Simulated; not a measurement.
# Timings for C5H6BNO: HF and r²SCAN

C5H6BNO (SMILES Bc1c[nH]cc1C=O) has 14 atoms, and is taken here as neutral and with spin multiplicity 1. A run at the r²SCAN-D4/def2-SVP level (142 basis functions) took 1.5 s, on 2 threads of an Intel Xeon 6975P-C (Granite Rapids).

Neighbour distances include: C–O 1.21 Å, C–N 1.35 Å, C–C 1.38 to 1.45 Å, B–C 1.53 Å. Single points, run with an electronic-structure code. Each one ran with 2 threads of an Intel Xeon 6975P-C (Granite Rapids).
- r²SCAN-D4 (def2-SVP, 142 functions; no search from other starts): 1.5 s; energy −348.48716 hartree, HOMO–LUMO gap 3.24 eV
- HF (STO-3G, 46 functions): 0.22 s; energy −342.41307 hartree

No ratio is drawn from the two times, since the runs differ in settings.

The r²SCAN-D4/def2-SVP run was launched with `dft run input.yaml --threads 2 --pin off --max-ram 5220MiB --events-out events.jsonl --progress --plain --runs-dir runs`.

Times are wall-clock times, each measured once on a host shared with other jobs, which makes it rough. The times of the program are those of a development build of December 2026. Unless noted, its times include a search for a lower state from other starts. The results hold for the settings shown, and need not be converged.
